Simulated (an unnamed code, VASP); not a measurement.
# Timings for Ru14Co: PBE and r²SCAN

The system is a slab of composition Ru14Co. A run at the r²SCAN level (15 atoms, 6×6×1 k mesh) finished in 2.6 h in VASP, with 1 MPI rank on an Intel Xeon.

Starting cell: 15 atoms, edges of 4.711, 4.711 and 20.594 Å, angles of 90°, 90° and 120°. Relaxation of the atoms, run with the unnamed code. Settings: plane waves to 600 eV with PAW (an earlier set); a 9×9×1 k mesh; no spin polarisation; PBE. Result: no gap.

Another structure of this composition: 15 atoms, edges of 4.682, 4.682 and 20.541 Å, angles of 90°, 90° and 120°. Single point with forces, stress and populations, computed with VASP 6.6.1. Settings: plane waves to 580 eV with PAW (Co, Ru_pv); a 6×6×1 k mesh; spin-polarised. r²SCAN took 2.6 h with 1 MPI rank on an Intel Xeon. Result: no gap, largest force 0.079 eV/Å, net moment 3.05 μB.

The time of r²SCAN includes a first step with PBE, which took 65 min.

Each step of the r²SCAN run was launched with `mpirun -np 1 vasp_std > vasp.out`.

Times are wall-clock times, each measured once on a shared host, where other jobs can slow it. The unnamed code was a development build of December 2026. The results hold for the settings shown, and need not be converged.
